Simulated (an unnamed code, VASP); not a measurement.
# CaB6 at 4 levels of theory: results, times and hardware

The system is a crystal of composition CaB6. A run at the HSE06 level (7 atoms, 6×6×6 k mesh) needed 8.2 min in the unnamed code, on 2 threads of an Arm Neoverse V1.

Cell: 7 atoms, space group Pm-3m, edges of 4.148 Å, angles of 90°, 10.19 Å³ per atom. Single points with bands on a path, run with the unnamed code. Settings: no spin polarisation.

| Method | Basis | k mesh | Gap (eV) | Pressure (GPa) | Largest force (eV/Å) | Wall time | Hardware | Notes |
| --- | --- | --- | --- | --- | --- | --- | --- | --- |
| PBE | PAW, 600 eV | 8×8×8 | none | 0.0 | 0.000 | 10 s | 1 thread, Arm Neoverse V2 | also forces and stress |
| r²SCAN | PAW, 500 eV | 8×8×8 | none | – | – | 12 s | 2 threads, Arm Neoverse V2 | started from an earlier run |
| HSE06 | PAW, 420 eV | 6×6×6 | 0.37 | −1.7 | 0.256 | 8.2 min | 2 threads, Arm Neoverse V1 | also forces, stress, DOS, populations and fields on a grid |

No ratio to PBE is drawn for r²SCAN or HSE06, since the runs differ in hardware and settings.

The starting cell is the same as above. Relaxations of cell and atoms, run with VASP 6.6.1. Settings: plane waves to 600 eV with PAW (B, Ca_sv); an 8×8×8 k mesh; no spin polarisation. Each one ran with 1 MPI rank on an Intel Xeon 6975P-C (Granite Rapids).

| Method | Relaxed volume (Å³/atom) | Gap (eV) |
| --- | --- | --- |
| LDA | 9.78 | 0.03 |
| r²SCAN | 10.13 | 0.07 |

The cell relaxes to 10.13 Å³ per atom with r²SCAN, against 9.78 with LDA.

The HSE06 run was launched with `dft run input.yaml --threads 2 --pin off --max-ram 5120MiB --backend cpu --events-out ev --progress --plain --runs-dir out`.

Times are wall-clock times, each measured once on a shared host, where other jobs can slow it. The times of the unnamed code are those of a development build of December 2026. Gaps are read on the k mesh, which can miss the band edges. The results hold for the settings shown, and need not be converged.
